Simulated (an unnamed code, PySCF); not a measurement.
# What LDA and CCSD(T) cost for CH3Cl2ISi

CH3Cl2ISi (SMILES C[Si](Cl)(Cl)I) has 8 atoms, and is taken here as neutral and with spin multiplicity 1. A run at the CCSD(T)/def2-TZVPP level (249 basis functions) needed 99 s in the unnamed code, on 4 threads of an Intel Xeon Platinum 8581C (Emerald Rapids).

Neighbour distances: Si–I 2.43 Å, Si–Cl 2.04 Å, Si–C 1.85 Å, C–H 1.09 Å. Single points, run with the unnamed code. Settings: core potential. Hardware for each run: 4 threads of an Intel Xeon Platinum 8581C (Emerald Rapids).

| Method | Basis | Energy (hartree) | Correlation energy (hartree) | HOMO–LUMO gap (eV) | Dipole (D) | Wall time | Notes |
| --- | --- | --- | --- | --- | --- | --- | --- |
| LDA | def2-TZVPP (249 functions) | −1542.81477 | – | 4.98 | – | 1.1 s |  |
| BLYP-D4 | def2-TZVPP (249 functions) | −1547.66166 | – | 4.98 | – | 1.4 s |  |
| B97M-V | def2-TZVPP (249 functions) | −1547.41101 | – | 5.74 | – | 5.0 s |  |
| r²SCAN-D4 | def2-TZVPP (249 functions) | −1547.74578 | – | 5.67 | 1.85 | 3.0 s | also forces |
| CAM-B3LYP-D4 | def2-TZVPP (249 functions) | −1547.75448 | – | 9.39 | – | 3.3 s |  |
| HSE06-D4 | def2-TZVPP (249 functions) | −1547.26035 | – | 6.34 | – | 3.2 s |  |
| PBE0-D4 | def2-TZVPP (249 functions) | −1547.28662 | – | 7.10 | – | 3.7 s |  |
| B2PLYP | def2-TZVPP (249 functions) | −1547.14909 | – | – | – | 4.1 s | 20 frozen orbitals |
| MP2 | def2-QZVPP (439 functions) | −1545.86628 | −1.40035 | – | – | 13 s | 20 frozen orbitals |
| RPA@PBE | def2-TZVPP (249 functions) | −1546.09250 | −1.72238 | – | – | 3.6 s | 20 frozen orbitals |
| CCSD(T) | def2-TZVPP (249 functions) | −1545.65343 | −1.22490 | – | – | 99 s | 20 frozen orbitals |

On like hardware and at like settings, B2PLYP/def2-TZVPP took about 3.9 times as long as LDA/def2-TZVPP, RPA@PBE/def2-TZVPP about 3.4 times and CCSD(T)/def2-TZVPP about 94 times. No ratio to LDA/def2-TZVPP is drawn for r²SCAN-D4/def2-TZVPP or MP2/def2-QZVPP, since the runs differ in settings.

The geometry is the same as above. Single points with forces, run with PySCF 2.14.0. Settings: core potential. Each one ran with 1 thread of an Intel Xeon at 2.5 GHz (Skylake/Cascade Lake).

| Method | Basis | Energy (hartree) | HOMO–LUMO gap (eV) | Dipole (D) |
| --- | --- | --- | --- | --- |
| BLYP | def2-TZVP (210 functions) | −1547.63521 | 4.98 | 1.75 |
| TPSS | def2-SVP (109 functions) | −1547.21025 | 5.43 | 1.92 |
| HF | def2-SVP (109 functions) | −1543.94996 | 13.51 | 2.08 |
| B3LYP | def2-SVP (109 functions) | −1547.38743 | 6.75 | 1.89 |

The CCSD(T)/def2-TZVPP run was launched with `dft run in.yaml --threads 4 --pin off --events-out ev --progress --plain --max-ram 10444MiB`.

Each time is the wall time of a single run on a shared host, where other jobs can slow it. The times of the unnamed code are those of a development build of December 2026. Unless noted, its times include a search for a lower state from other starts. Results belong to these settings; their convergence is not shown here.
